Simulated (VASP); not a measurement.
# Ca3Pb at 3 levels of theory: results, times and hardware

The system is a crystal of composition Ca3Pb. A run at the r²SCAN level (4 atoms, 8×8×8 k mesh) took 3.6 min in VASP, with 1 MPI rank on an AMD EPYC 9R45 (Zen 5).

Cell: 4 atoms, space group Pm-3m, edges of 5.050 Å, angles of 90°, 32.19 Å³ per atom. Single points, run with VASP 6.6.1. Settings: plane waves to 520 eV with PAW (Ca_sv, Pb_d); no spin polarisation.

| Method | k mesh | Gap (eV) | Pressure (GPa) | Wall time | Hardware | Notes |
| --- | --- | --- | --- | --- | --- | --- |
| LDA | 4×4×4 | none | −2.6 | 16 s | 1 MPI rank, Intel Xeon Platinum 8559C (Emerald Rapids) |  |
| PBEsol | 5×5×5 | – | −1.0 | 18 s | 1 MPI rank, Intel Xeon 6975P-C (Granite Rapids) |  |
| r²SCAN | 8×8×8 | none | −0.1 | 3.6 min | 1 MPI rank, AMD EPYC 9R45 (Zen 5) | also populations |

No ratio to LDA is drawn for r²SCAN, since the runs differ in hardware and settings. The time of r²SCAN includes a first step with PBE, which took 38 s. A busy host probably lengthened the run of LDA.

Starting cell: 4 atoms, space group Pm-3m, edges of 5.110 Å, angles of 90°, 33.36 Å³ per atom. Relaxation of cell and atoms, run with VASP 6.6.1. Settings: plane waves to 550 eV with PAW (Ca_sv, Pb_d); a 9×9×9 k mesh; no spin polarisation. r²SCAN took 18 min with 1 MPI rank on an AMD EPYC (Zen 5). Result: relaxed volume 32.13 Å³/atom.

The time of r²SCAN includes a first relaxation with PBE, which took 2.8 min.

Each step of the r²SCAN (single point) run was launched with `mpirun -np 1 vasp_std > vasp.out`.

Times are wall-clock times, each measured once on a shared host, where other jobs can slow it. Results belong to these settings; their convergence is not shown here.
